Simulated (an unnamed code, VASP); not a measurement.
# The cost of calculations on NaH12O6Cl

The system is a disordered cell of composition NaH12O6Cl. A run at the r²SCAN-D3(BJ) level (20 atoms, 1×1×1 k mesh) finished in 70 s in VASP, with 1 MPI rank on an Intel Xeon 6975P-C (Granite Rapids).

Starting cell: 20 atoms, edges of 6.628 Å, angles of 90°, 14.56 Å³ per atom. Relaxation of the atoms, computed with the unnamed code. Settings: plane waves to 420 eV with PAW; a 1×1×1 k mesh; no spin polarisation; PBEsol. Result: gap 4.61 eV.

Another structure of this composition: 20 atoms, edges of 6.269 Å, angles of 90°, 12.32 Å³ per atom. Single point with forces and stress, run with VASP 6.6.1. Settings: plane waves to 520 eV with PAW (Cl, H, Na_pv, O); a 1×1×1 k mesh; no spin polarisation. r²SCAN-D3(BJ) took 70 s with 1 MPI rank on an Intel Xeon 6975P-C (Granite Rapids). Result: pressure 0.1 GPa, largest force 2.237 eV/Å.

The forces show that the atoms are well away from equilibrium. The time of r²SCAN-D3(BJ) includes a first step with PBE, which took 15 s. A busy host probably lengthened the run of r²SCAN-D3(BJ).

Each step of the r²SCAN-D3(BJ) run was launched with `mpirun -np 1 vasp_gam > vasp.out`.

Times are wall-clock times, each measured once on a shared host, where other jobs can slow it. Gaps lie between the cell's highest filled and lowest empty level on the k mesh. The 1×1×1 mesh is coarse, and a denser one would cost more. The results hold for the settings shown, and need not be converged.
